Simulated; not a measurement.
# The cost of calculations on CH4GeNZn

CH4GeNZn has 8 atoms, and is taken here with a charge of +1 and with spin multiplicity 1. A run at the r²SCAN-D4/def2-SVP level (111 basis functions) finished in 1.1 s, on 2 threads of an Intel Xeon 6975P-C (Granite Rapids). Every run below took under ten seconds.

Neighbour distances: Ge–N 1.75 Å, C–N 1.26 Å, Zn–H 1.48 to 1.61 Å, C–H 1.09 Å. No bond of normal length joins CH2GeN and ZnH2, which come within 2.12 Å. Single points, run with an electronic-structure code. Hardware for each run: 2 threads of an Intel Xeon 6975P-C (Granite Rapids).
- r²SCAN-D4 (def2-SVP, 111 functions; no search from other starts): 1.1 s; energy −3950.68732 hartree, HOMO–LUMO gap 3.72 eV
- HF (STO-3G, 50 functions): 0.44 s; energy −3902.17888 hartree

No cost ratio is given, since the runs differ in settings.

The r²SCAN-D4/def2-SVP run was launched with `dft run input.yaml --threads 2 --pin off --max-ram 4350MiB --events-out events.jsonl --progress --plain --runs-dir runs`.

Each time is the wall time of a single run on a host shared with other jobs, which makes it rough. The program was a development build of December 2026, and later builds may differ in speed. Unless noted, its times include a search for a lower state from other starts. The results hold for the settings shown, and need not be converged.
